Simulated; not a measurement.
# How long does CCSD(T) take for C4H10Te?

C4H10Te (SMILES CC(C)C[TeH]) has 15 atoms, and is taken here as neutral and with spin multiplicity 1. A run at the CCSD(T)/def2-SVP level (132 basis functions) needed 75 s, on 2 threads of an Arm Neoverse N1. Every run below took under five minutes.

Neighbour distances: C–Te 2.20 Å, C–C 1.53 to 1.54 Å, Te–H 1.68 Å, C–H 1.11 Å. Single points, run with an electronic-structure code. Settings: core potential. Each one ran with 2 threads of an Arm Neoverse N1.

| Method | Basis | Energy (hartree) | Correlation energy (hartree) | HOMO–LUMO gap (eV) | Dipole (D) | Wall time | Notes |
| --- | --- | --- | --- | --- | --- | --- | --- |
| PBE0 | def2-SVPD (195 functions) | −426.16298 | – | 5.31 | 1.41 | 15 s | also forces |
| MP2 | def2-TZVPP (314 functions) | −425.52578 | −1.18380 | – | – | 23 s | 8 frozen orbitals |
| CCSD(T) | def2-SVP (132 functions) | −424.96357 | −0.80307 | – | – | 75 s | 8 frozen orbitals |

No ratio to PBE0/def2-SVPD is drawn for MP2/def2-TZVPP or CCSD(T)/def2-SVP, since the runs differ in settings.

Another geometry was used too. Neighbour distances: C–Te 2.17 Å, C–C 1.52 Å, Te–H 1.65 Å, C–H 1.09 to 1.10 Å. Single point, computed with an electronic-structure code. Settings: def2-SVP (132 functions); no search from other starts; core potential. r²SCAN-D4 took 5.1 s on 2 threads of an Arm Neoverse N1. Result: energy −426.33936 hartree.

The CCSD(T)/def2-SVP run was launched with `dft run input.yaml --threads 2 --pin off --max-ram 4350MiB --events-out events.jsonl --progress --plain --runs-dir runs`.

Each time is the wall time of a single run on a shared host, where other jobs can slow it. The times of the program are those of a development build of December 2026. Unless noted, its times include a search for a lower state from other starts. The results hold for the settings shown, and need not be converged.
